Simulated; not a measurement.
# Timings for CeO12I4: PBE and r²SCAN

The system is a periodic cell of composition CeO12I4. A run at the r²SCAN level (34 atoms, 2×2×4 k mesh) needed 8.5 min, on 1 thread of an Arm Neoverse V2.

Cell: 34 atoms, space group P4_2/n, edges of 9.900, 9.900 and 5.320 Å, angles of 90°, 15.34 Å³ per atom. Single points with forces, stress, populations and field gradients, computed with an electronic-structure code. Settings: a 2×2×4 k mesh; no spin polarisation. Each one ran with 1 thread of an Arm Neoverse V2.
- PBE (plane waves to 420 eV with PAW): 2.7 min; gap 1.56 eV, pressure 2.5 GPa, largest force 0.025 eV/Å
- r²SCAN (plane waves to 500 eV with PAW): 8.5 min; gap 1.82 eV, pressure −2.3 GPa, largest force 0.892 eV/Å

No cost ratio is given, since the runs differ in settings.

The r²SCAN run was launched with `dft run input.yaml --threads 1 --pin off --max-ram 3072MiB --backend cpu --events-out ev --progress --plain --runs-dir out`.

Each time is the wall time of a single run on a host shared with other jobs, which makes it rough. The program was a development build of December 2026, and later builds may differ in speed. Gaps are read on the k mesh, which can miss the band edges. Results belong to these settings; their convergence is not shown here.
